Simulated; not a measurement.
What PBE and PBE0 cost for PtO

PtO has 2 atoms, and is taken here with a charge of +1 and with spin multiplicity 2. A run at the PBE0-D4/def2-SVP level (46 basis functions) needed 18 s, on 2 threads of an Intel Xeon at 2.5 GHz (Skylake/Cascade Lake).

Neighbour distances: Pt–O 1.72 Å. Single points, run with an electronic-structure code. Settings: unrestricted; core potential. Each run used 2 threads of an Intel Xeon at 2.5 GHz (Skylake/Cascade Lake).

Method     Basis                    Energy (hartree)  Wall time  Notes
LDA        def2-TZVPP               −193.42852        20 s
PBE-D4     def2-TZVPP               −194.12456        29 s
r²SCAN-D4  def2-TZVPP               −194.16675        42 s
B3LYP-D4   def2-TZVPP               −194.18561        23 s
PBE0-D4    def2-SVP (46 functions)  −193.95045        18 s
ωB97M-V    def2-TZVPP               −194.02568        98 s
B2PLYP     def2-TZVPP               −193.95547        79 s       1 frozen orbital

No ratio to PBE-D4/def2-TZVPP is drawn for the higher levels, because of different settings or searches for a lower state. ⟨S²⟩ of the unrestricted determinant reaches 1.78, against 0.75 for a pure spin state.

The PBE0-D4/def2-SVP run was launched with:
    dft run input.yaml --threads 2 --pin off --max-ram 5120MiB --backend cpu --events-out ev --progress --plain --runs-dir out

Each time is the wall time of a single run on a host shared with other jobs, which makes it rough. The times of the program are those of a development build of December 2026. Unless noted, its times include a search for a lower state from other starts. Results belong to these settings; their convergence is not shown here.
